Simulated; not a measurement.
Timings for ZrGa11O18: PBE, HSE06 and more

The system is a supercell of composition ZrGa11O18. A run at the HSE06 level (30 atoms, 1×1×1 shifted k mesh) finished in 76 s, on 8 threads of an AMD EPYC 7R43 (Zen 3), building on an earlier run.

Cell: 30 atoms, edges of 9.250, 5.877 and 6.416 Å, angles of 103.3°, 103.9° and 90°, 10.96 Å³ per atom. Single points with forces, run with an electronic-structure code. Settings: a 1×1×1 shifted k mesh; spin-polarised; total moment held. Each run used 8 threads of an AMD EPYC 7R43 (Zen 3).

Method  Basis                         Gap (eV)  Largest force (eV/Å)  Net moment (μB)  Wall time  Notes
PBE     PAW (an earlier set), 550 eV  0.15      0.017                 1.00             6.0 s
r²SCAN  PAW (an earlier set), 500 eV  0.23      0.526                 1.00             12 s
HSE06   PAW (an earlier set), 420 eV  0.75      0.784                 1.00             76 s       started from an earlier run; also populations, field gradients and analysis of states

No ratio to PBE is drawn for r²SCAN or HSE06, since the runs differ in settings. At one k point in this cell, the results of HSE06 may be off.

The HSE06 run was launched with:
    dft run input.yaml --threads 8 --pin off --max-ram 18841MiB --backend cpu --events-out ev --progress --plain --runs-dir out

Times are wall-clock times, each measured once on a shared host, where other jobs can slow it. The program was a development build of December 2026, and later builds may differ in speed. With spin, its times can include a search for a lower state. Gaps lie between the cell's highest filled and lowest empty level on the k mesh. The 1×1×1 mesh is coarse, and a denser one would cost more. The results hold for the settings shown, and need not be converged.
